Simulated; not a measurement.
# Timings for C2H4AlP: HF and r²SCAN

C2H4AlP (SMILES [CH]1=[P+]2[CH2][AlH-]12) has 8 atoms, and is taken here as neutral and with spin multiplicity 1. A run at the r²SCAN-D4/def2-SVP level (84 basis functions) took 2.5 s, on 2 threads of an Intel Xeon at 2.5 GHz (Skylake/Cascade Lake).

Neighbour distances include: Al–P 2.67 Å, C–P 1.70 to 1.89 Å, Al–C 1.96 to 2.01 Å, Al–H 1.55 Å. Single points, run with an electronic-structure code. Each run used 2 threads of an Intel Xeon at 2.5 GHz (Skylake/Cascade Lake).

| Method | Basis | Energy (hartree) | HOMO–LUMO gap (eV) | Wall time | Notes |
| --- | --- | --- | --- | --- | --- |
| r²SCAN-D4 | def2-SVP (84 functions) | −662.01520 | 2.87 | 2.5 s | no search from other starts |
| HF | STO-3G (32 functions) | −652.99651 | – | 0.27 s |  |

No cost ratio is given, since the runs differ in settings.

The r²SCAN-D4/def2-SVP run was launched with `dft run input.yaml --threads 2 --pin off --max-ram 4350MiB --events-out events.jsonl --progress --plain --runs-dir runs`.

Times are wall-clock times, each measured once on a host shared with other jobs, which makes it rough. The program was a development build of December 2026, and later builds may differ in speed. Unless noted, its times include a search for a lower state from other starts. The results hold for the settings shown, and need not be converged.
